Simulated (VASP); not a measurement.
# MgPd2: results and run times by method

The system is a crystal of composition MgPd2. A run at the r²SCAN level (6 atoms, 4×4×5 k mesh) took 2.8 min in VASP, with 1 MPI rank on an AMD EPYC (Zen 5). Every run below took under five minutes.

Cell: 6 atoms, space group P4_2/mnm, edges of 5.336, 5.336 and 3.533 Å, angles of 90°, 16.77 Å³ per atom. Single points with forces and stress, computed with VASP 6.6.1. Settings: a 4×4×5 k mesh; no spin polarisation. Each run used 1 MPI rank on an AMD EPYC (Zen 5).
- LDA+U (plane waves to 600 eV with PAW (Mg, Pd); U = 8 eV on Pd): 43 s; no gap, pressure −0.3 GPa, largest force 0.191 eV/Å
- r²SCAN (plane waves to 660 eV with PAW (Mg, Pd)): 2.8 min; no gap, pressure 16.4 GPa, largest force 0.726 eV/Å

No cost ratio is given, since the runs differ in settings. The time of r²SCAN includes a first step with PBE, which took 41 s.

Each step of the r²SCAN run was launched with `mpirun -np 1 vasp_std > vasp.out`.

Times are wall-clock times, each measured once on a shared host, where other jobs can slow it. Results belong to these settings; their convergence is not shown here.
